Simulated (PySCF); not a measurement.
What BP86 and CAM-B3LYP cost for ReO3Cl

ReO3Cl has 5 atoms, and is taken here with a charge of −1 and with spin multiplicity 2. A run at the CAM-B3LYP level (92 basis functions) finished in 7.5 s in PySCF, on 2 threads of an Arm Neoverse V2, building on an earlier run. Every run below took under ten seconds.

Neighbour distances: Re–Cl 2.42 Å, Re–O 1.74 Å. Single points with forces, computed with PySCF 2.14.0. Settings: Re def2-SVP with ECP60, O def2-SVP, Cl def2-SVP (92 functions); unrestricted; density fitting; started from an earlier run. Each run used 2 threads of an Arm Neoverse V2.

Method     Energy (hartree)  Wall time
BP86       −764.25573        4.9 s
revPBE     −764.00152        4.9 s
TPSS       −764.12728        7.5 s
CAM-B3LYP  −763.92034        7.5 s

No ratio to BP86 is drawn for TPSS or CAM-B3LYP, because of a start from an earlier run. The highest filled level lies above zero in at least one run, where the extra charge is then held only by the finite basis.

The CAM-B3LYP run was launched with:
    OMP_NUM_THREADS=2 python run.py

Each time is the wall time of a single run on a host shared with other jobs, which makes it rough. Results belong to these settings; their convergence is not shown here.
